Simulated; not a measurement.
# V3N3 at 7 levels of theory: results, times and hardware

V3N3 has 6 atoms, and is taken here as neutral and with spin multiplicity 3, which need not be its ground state. A run at the MP2/def2-TZVP level (228 basis functions) needed 40 s, on 4 threads of an Arm Neoverse V2, building on an earlier run. Every run below took under five minutes.

Neighbour distances: V–V 2.51 to 2.52 Å, V–N 1.73 to 1.91 Å. Single points, computed with an electronic-structure code. Settings: unrestricted; no search from other starts. Each run used 4 threads of an Arm Neoverse V2.

| Method | Basis | Energy (hartree) | Correlation energy (hartree) | Wall time | Notes |
| --- | --- | --- | --- | --- | --- |
| PBE-D4 | def2-TZVP (228 functions) | −2995.57586 | – | 15 s | started from an earlier run |
| r²SCAN-D4 | def2-TZVP (228 functions) | −2996.21834 | – | 58 s | started from an earlier run |
| HF | STO-3G (69 functions) | −2960.60450 | – | 3.2 s |  |
| LC-ωPBE | def2-TZVP (228 functions) | −2995.59398 | – | 35 s | started from an earlier run |
| PBE0-D4 | def2-TZVP (228 functions) | −2995.50683 | – | 42 s | started from an earlier run |
| PBE-QIDH | def2-TZVP (228 functions) | −2995.03397 | – | 68 s | 18 frozen orbitals; started from an earlier run |
| MP2 | def2-TZVP (228 functions) | −2993.65137 | −1.76454 | 40 s | 18 frozen orbitals; started from an earlier run |

No ratio to PBE-D4/def2-TZVP is drawn for the higher levels, because of a start from an earlier run. ⟨S²⟩ of the unrestricted determinant reaches 5.33, against 2.00 for a pure spin state.

The MP2/def2-TZVP run was launched with `dft run in.yaml --threads 4 --pin off --events-out ev --progress --plain --max-ram 4787MiB`.

Times are wall-clock times, each measured once on a shared host, where other jobs can slow it. The times of the program are those of a development build of December 2026. Results belong to these settings; their convergence is not shown here.
